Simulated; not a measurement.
What PBE and HSE06 cost for LaTlS2

The system is a crystal of composition LaTlS2. A run at the HSE06 level (4 atoms, 6×6×6 k mesh) needed 4.2 min, on 4 threads of an Arm Neoverse V1. Every run below took under five minutes.

Cell: 4 atoms, space group R-3m, edges of 7.822 Å, angles of 31.7°, 29.42 Å³ per atom. Single points with forces and stress, computed with an electronic-structure code. Settings: a 6×6×6 k mesh; no spin polarisation.

Method  Basis        Gap (eV)  Pressure (GPa)  Largest force (eV/Å)  Wall time  Hardware                                              Notes
PBE     PAW, 420 eV  2.08      0.3             0.053                 1.2 s      4 threads, Intel Xeon Platinum 8375C (Ice Lake)
r²SCAN  PAW, 500 eV  2.39      0.0             0.002                 7.9 s      2 threads, Intel Xeon Platinum 8259CL (Cascade Lake)
HSE06   PAW, 420 eV  2.69      −0.1            0.073                 4.2 min    4 threads, Arm Neoverse V1                            also bands on a path and fields on a grid

No ratio to PBE is drawn for r²SCAN or HSE06, since the runs differ in hardware and settings. The gap is 0.61 eV wider with HSE06 than with PBE.

Starting cell: 4 atoms, space group R-3m, edges of 7.844 Å, angles of 31.8°, 29.70 Å³ per atom. Relaxations of cell and atoms, run with an electronic-structure code. Settings: a 6×6×6 k mesh; no spin polarisation. Each one ran with 2 threads of an Arm Neoverse V1.

Method  Basis        Relaxed volume (Å³/atom)  Gap (eV)  Wall time  Notes
PBEsol  PAW, 420 eV  28.04                     1.86      20 s       also fields on a grid
r²SCAN  PAW, 500 eV  29.42                     2.39      34 s

No ratio is drawn from the two times, since the runs differ in settings.

The HSE06 run was launched with:
    dft run input.yaml --threads 4 --pin off --max-ram 4608MiB --backend cpu --events-out ev --progress --plain --runs-dir out

Times are wall-clock times, each measured once on a host shared with other jobs, which makes it rough. The program was a development build of December 2026, and later builds may differ in speed. Gaps are read on the k mesh, which can miss the band edges. The results hold for the settings shown, and need not be converged.
